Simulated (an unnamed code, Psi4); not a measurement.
# CH3FSb: results and run times by method

CH3FSb has 6 atoms, and is taken here with a charge of +1 and with spin multiplicity 1. A run at the CCSD(T)/def2-SVP level (69 basis functions) finished in 7.8 s in the unnamed code, on 1 thread of an Intel Xeon Platinum 8488C (Sapphire Rapids).

Neighbour distances: Sb–F 1.93 Å, C–Sb 2.14 Å, C–H 1.09 Å. Single points, run with the unnamed code. Settings: def2-SVP (69 functions); core potential. Each run used 1 thread of an Intel Xeon Platinum 8488C (Sapphire Rapids).

| Method | Energy (hartree) | Correlation energy (hartree) | HOMO–LUMO gap (eV) | Wall time | Notes |
| --- | --- | --- | --- | --- | --- |
| BLYP | −379.52301 | – | 1.96 | 3.3 s |  |
| PBE | −379.44438 | – | 2.05 | 3.3 s |  |
| r²SCAN | −379.61648 | – | 2.37 | 5.1 s |  |
| HF | −377.91365 | – | 9.75 | 1.5 s |  |
| B3LYP | −379.67616 | – | 3.53 | 3.6 s |  |
| HSE06 | −379.44509 | – | 3.25 | 4.5 s |  |
| ωB97M-V | −379.49960 | – | 8.18 | 32 s |  |
| PBE-QIDH | −379.11366 | – | – | 6.6 s | 6 frozen orbitals |
| MP2 | −378.34435 | −0.43070 | – | 1.7 s | 6 frozen orbitals |
| RPA@PBE | −378.57055 | −0.70184 | – | 6.3 s | 6 frozen orbitals |
| CCSD(T) | −378.38425 | −0.47059 | – | 7.8 s | 6 frozen orbitals |

On like hardware and at like settings, ωB97M-V took about 9.7 times as long as PBE, PBE-QIDH about 2.0 times and MP2 about 0.52 times. A ratio under one can come from fewer iterations or a quieter host. No ratio to PBE is drawn for RPA@PBE or CCSD(T), because of different settings or searches for a lower state. MP2 gives 92 % of the correlation energy of CCSD(T).

The geometry is the same as above. Single points, run with Psi4 1.11. Settings: def2-SVP (69 functions); core potential. Each one ran with 1 thread of an AMD EPYC 7R43 (Zen 3).

| Method | Energy (hartree) | Correlation energy (hartree) | HOMO–LUMO gap (eV) | Notes |
| --- | --- | --- | --- | --- |
| SVWN5 | −378.21505 | – | 1.98 | also forces |
| TPSS | −379.52139 | – | 2.16 | also forces |
| ωB97M-V | −379.49961 | – | 8.18 |  |
| DSD-PBEP86 | −378.86531 | – | – | 6 frozen orbitals; density fitting for correlation |
| MP3 | −378.35993 | −0.44627 | – | 6 frozen orbitals |

The CCSD(T) run was launched with `dft run job.yaml --threads 1 --pin off --max-ram 2610MiB --events-out events.jsonl --progress --plain --runs-dir runs`.

Each time is the wall time of a single run on a host shared with other jobs, which makes it rough. The times of the unnamed code are those of a development build of December 2026. Unless noted, its times include a search for a lower state from other starts. Results belong to these settings; their convergence is not shown here.
